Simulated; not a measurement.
# The cost of calculations on TiSiH5O3Cl

TiSiH5O3Cl has 11 atoms, and is taken here as neutral and with spin multiplicity 1. A geometry optimisation at the PBE0-D4/def2-SVP level (134 basis functions) needed 42 s, on 4 threads of an AMD EPYC 7B13 (Zen 3).

Neighbour distances at the start include: Ti–Cl 2.37 Å, Ti–Si 3.19 Å, Ti–O 1.92 Å, Si–O 1.68 Å. Geometry optimisations, computed with an electronic-structure code. Settings: def2-SVP (134 functions).
- HF: 55 s on 2 threads of an Intel Xeon Platinum 8259CL (Cascade Lake); energy −1824.07067 hartree, dipole 3.28 D
- PBE0-D4: 42 s on 4 threads of an AMD EPYC 7B13 (Zen 3); energy −1826.87946 hartree, dipole 2.63 D

No ratio is drawn from the two times, since the runs differ in hardware.

The PBE0-D4 run was launched with `dft run input.yaml --threads 4 --pin off --max-ram 5120MiB --backend cpu --events-out ev --progress --plain --runs-dir out`.

Each time is the wall time of a single run on a shared host, where other jobs can slow it. The program was a development build of December 2026, and later builds may differ in speed. Unless noted, its times include a search for a lower state from other starts. The results hold for the settings shown, and need not be converged.
